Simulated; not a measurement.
# How long does CCSD(T) take for C4H5BOSe?

C4H5BOSe (SMILES Bc1cc[se]c1O) has 12 atoms, and is taken here as neutral and with spin multiplicity 1. A run at the CCSD(T)/def2-SVP level (141 basis functions) finished in 2.2 min, on 2 threads of an AMD EPYC (Zen 3).

Neighbour distances include: C–Se 1.88 to 1.89 Å, C–O 1.34 Å, C–C 1.36 to 1.45 Å, B–C 1.52 Å. Single points, run with an electronic-structure code. Each one ran with 2 threads of an AMD EPYC (Zen 3).

| Method | Basis | Energy (hartree) | Correlation energy (hartree) | Wall time | Notes |
| --- | --- | --- | --- | --- | --- |
| MP2 | def2-TZVPP (304 functions) | −2655.06304 | −1.24017 | 40 s | 15 frozen orbitals |
| CCSD(T) | def2-SVP (141 functions) | −2654.33222 | −1.09817 | 2.2 min | 15 frozen orbitals |

No cost ratio is given, since the runs differ in settings.

Another geometry was used too. Neighbour distances include: C–Se 1.87 to 1.89 Å, C–O 1.34 Å, C–C 1.35 to 1.44 Å, B–C 1.53 Å. Single point, run with an electronic-structure code. Settings: def2-SVP (141 functions); no search from other starts. r²SCAN-D4 took 7.2 s on 2 threads of an AMD EPYC (Zen 3). Result: energy −2656.38868 hartree, HOMO–LUMO gap 3.48 eV.

The CCSD(T)/def2-SVP run was launched with `dft run input.yaml --threads 2 --pin off --max-ram 5220MiB --events-out events.jsonl --progress --plain --runs-dir runs`.

Each time is the wall time of a single run on a shared host, where other jobs can slow it. The times of the program are those of a development build of December 2026. Unless noted, its times include a search for a lower state from other starts. Results belong to these settings; their convergence is not shown here.
